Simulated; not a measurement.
# How long does BHLYP take for WH2SO3?

WH2SO3 has 7 atoms, and is taken here with a charge of +1 and with spin multiplicity 2. A run at the BHLYP-D3(BJ)-ATM/def2-TZVPD level (227 basis functions) took 28 s, on 4 threads of an Arm Neoverse V1. Every run below took under a minute.

Neighbour distances: W–S 2.14 Å, W–O 1.70 to 1.88 Å, O–H 0.96 Å. Single points, computed with an electronic-structure code. Settings: def2-TZVPD (227 functions); unrestricted; core potential. Hardware for each run: 4 threads of an Arm Neoverse V1.
- BHLYP-D3(BJ)-ATM (also forces): 28 s; energy −691.86682 hartree
- CAM-B3LYP-D4: 23 s; energy −692.01467 hartree

No ratio is drawn from the two times, since the runs differ in settings.

The BHLYP-D3(BJ)-ATM run was launched with `dft run in.yaml --threads 4 --pin off --events-out ev --progress --plain --max-ram 10444MiB`.

Times are wall-clock times, each measured once on a host shared with other jobs, which makes it rough. The times of the program are those of a development build of December 2026. Unless noted, its times include a search for a lower state from other starts. The results hold for the settings shown, and need not be converged.
